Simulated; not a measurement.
# What PBE and CCSD(T) cost for C2H7NSi

C2H7NSi has 11 atoms, and is taken here as neutral and with spin multiplicity 1. A run at the CCSD(T)/def2-TZVPP level (233 basis functions) finished in 77 s, on 4 threads of an Arm Neoverse V1. Every run below took under five minutes.

Neighbour distances include: Si–C 1.90 Å, C–N 1.27 Å, C–C 1.50 Å, Si–H 1.49 Å. The geometry need not be a minimum. Single points, computed with an electronic-structure code. Each one ran with 4 threads of an Arm Neoverse V1.

| Method | Basis | Energy (hartree) | Correlation energy (hartree) | HOMO–LUMO gap (eV) | Wall time | Notes |
| --- | --- | --- | --- | --- | --- | --- |
| LDA | def2-TZVPP (233 functions) | −422.32289 | – | – | 1.5 s |  |
| PBE-D4 | def2-TZVPP (233 functions) | −424.37893 | – | – | 2.3 s |  |
| B97M-V | def2-TZVPP (233 functions) | −424.62090 | – | – | 8.0 s |  |
| r²SCAN-D4 | def2-TZVPP (233 functions) | −424.59444 | – | – | 3.9 s |  |
| HF | STO-3G (31 functions) | −418.18780 | – | – | 0.10 s |  |
| B3LYP-D4 | def2-TZVPP (233 functions) | −424.74524 | – | – | 2.8 s |  |
| PBE0-D4 | def2-TZVPP (233 functions) | −424.42062 | – | 6.49 | 2.8 s |  |
| ωB97M-V | def2-TZVPP (233 functions) | −424.61046 | – | – | 7.5 s |  |
| PBE-QIDH | def2-TZVPP (233 functions) | −424.30847 | – | – | 6.0 s | 8 frozen orbitals |
| MP2 | def2-QZVPP (451 functions) | −423.95840 | −0.71173 | – | 22 s | 8 frozen orbitals |
| RPA@PBE | def2-TZVPP (233 functions) | −424.32730 | −1.14512 | – | 5.5 s | 8 frozen orbitals |
| CCSD(T) | def2-TZVPP (233 functions) | −423.97329 | −0.74206 | – | 77 s | 8 frozen orbitals |

With matching settings and hardware, PBE-QIDH/def2-TZVPP took about 2.7 times as long as PBE-D4/def2-TZVPP, RPA@PBE/def2-TZVPP about 2.4 times and CCSD(T)/def2-TZVPP about 34 times. No ratio to PBE-D4/def2-TZVPP is drawn for MP2/def2-QZVPP, since the runs differ in settings.

The CCSD(T)/def2-TZVPP run was launched with `dft run in.yaml --threads 4 --pin off --events-out ev --progress --plain --max-ram 9574MiB`.

Each time is the wall time of a single run on a host shared with other jobs, which makes it rough. The times of the program are those of a development build of December 2026. Unless noted, its times include a search for a lower state from other starts. Results belong to these settings; their convergence is not shown here.
